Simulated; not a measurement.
# What PBE and CCSD(T) cost for CH4OTe

CH4OTe (SMILES CO[TeH]) has 7 atoms, and is taken here as neutral and with spin multiplicity 1. A run at the CCSD(T)/def2-TZVPP level (168 basis functions) finished in 75 s, on 2 threads of an Arm Neoverse V1. Every run below took under five minutes.

Neighbour distances: Te–O 1.96 Å, C–O 1.41 Å, Te–H 1.67 Å, C–H 1.09 to 1.10 Å. Single points, computed with an electronic-structure code. Settings: def2-TZVPP (168 functions); core potential. Each one ran with 2 threads of an Arm Neoverse V1.

| Method | Energy (hartree) | Correlation energy (hartree) | HOMO–LUMO gap (eV) | Wall time | Notes |
| --- | --- | --- | --- | --- | --- |
| PBE-D4 | −383.63793 | – | – | 2.0 s |  |
| r²SCAN-D4 | −383.81733 | – | – | 4.2 s |  |
| B3LYP-D4 | −383.87857 | – | – | 2.7 s |  |
| PBE0-D4 | −383.65769 | – | 4.64 | 2.7 s |  |
| ωB97M-V | −383.69609 | – | – | 8.0 s |  |
| CCSD(T) | −382.97913 | −0.90714 | – | 75 s | 6 frozen orbitals |

With matching settings and hardware, r²SCAN-D4 took about 2.1 times as long as PBE-D4, ωB97M-V about 4.0 times and CCSD(T) about 37 times.

The CCSD(T) run was launched with `dft run in.yaml --threads 2 --pin off --events-out ev --progress --plain --max-ram 4352MiB`.

Each time is the wall time of a single run on a host shared with other jobs, which makes it rough. The program was a development build of December 2026, and later builds may differ in speed. Unless noted, its times include a search for a lower state from other starts. The results hold for the settings shown, and need not be converged.
